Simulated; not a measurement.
How long does PBE0 take for C3H9N6Ru?

C3H9N6Ru has 19 atoms, and is taken here with a charge of +1 and with spin multiplicity 3, which need not be its ground state. A run at the PBE0-D4/def2-TZVP level (373 basis functions) took 2.4 min, on 4 threads of an Arm Neoverse V1.

Neighbour distances include: Ru–N 2.07 Å, Ru–C 2.52 Å, C–N 1.32 Å, N–H 1.01 Å. Single points, run with an electronic-structure code. Settings: def2-TZVP (373 functions); unrestricted; no search from other starts; core potential. Each run used 4 threads of an Arm Neoverse V1.

Method     Energy (hartree)  Wall time  Notes
PBE-D4     −542.66802        35 s       started from an earlier run
r²SCAN-D4  −542.94700        79 s       started from an earlier run
PBE0-D4    −542.61144        2.4 min

No ratio to PBE-D4 is drawn for r²SCAN-D4 or PBE0-D4, because of different settings or a start from an earlier run.

The PBE0-D4 run was launched with:
    dft run in.yaml --threads 4 --pin off --events-out ev --progress --plain --max-ram 6963MiB

Times are wall-clock times, each measured once on a shared host, where other jobs can slow it. The program was a development build of December 2026, and later builds may differ in speed. Results belong to these settings; their convergence is not shown here.
